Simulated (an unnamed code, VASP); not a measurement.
CdH2O2: PBEsol and r²SCAN

The system is a crystal of composition CdH2O2. A relaxation of cell and atoms at the r²SCAN+rVV10 level (10 atoms, 8×8×8 k mesh) needed 33 s in the unnamed code, on 4 threads of an Arm Neoverse V2.

Starting cell: 10 atoms, space group I4_1/amd, edges of 5.227 Å, angles of 130.3°, 130.3° and 73°, 8.12 Å³ per atom. Relaxation of cell and atoms, run with the unnamed code. Settings: plane waves to 500 eV with PAW; an 8×8×8 k mesh; no spin polarisation. r²SCAN+rVV10 took 33 s on 4 threads of an Arm Neoverse V2. Result: relaxed volume 8.01 Å³/atom, gap 1.75 eV.

Another cell: 10 atoms, space group I4_1/amd, edges of 5.228 Å, angles of 130.3°, 130.3° and 73°, 8.12 Å³ per atom. Single point with forces, stress and fields on a grid, computed with VASP 6.6.1. Settings: plane waves to 600 eV with PAW (Cd, H, O); a 6×6×6 k mesh; no spin polarisation; PBEsol with 1 MPI rank on an AMD EPYC (Zen 5). Result: gap 1.15 eV, pressure 0.8 GPa, largest force 0.042 eV/Å.

The r²SCAN+rVV10 run was launched with:
    dft run input.yaml --threads 4 --pin off --max-ram 4608MiB --backend cpu --events-out ev --progress --plain --runs-dir out

Each time is the wall time of a single run on a host shared with other jobs, which makes it rough. The times of the unnamed code are those of a development build of December 2026. Gaps are read on the k mesh, which can miss the band edges. Results belong to these settings; their convergence is not shown here.
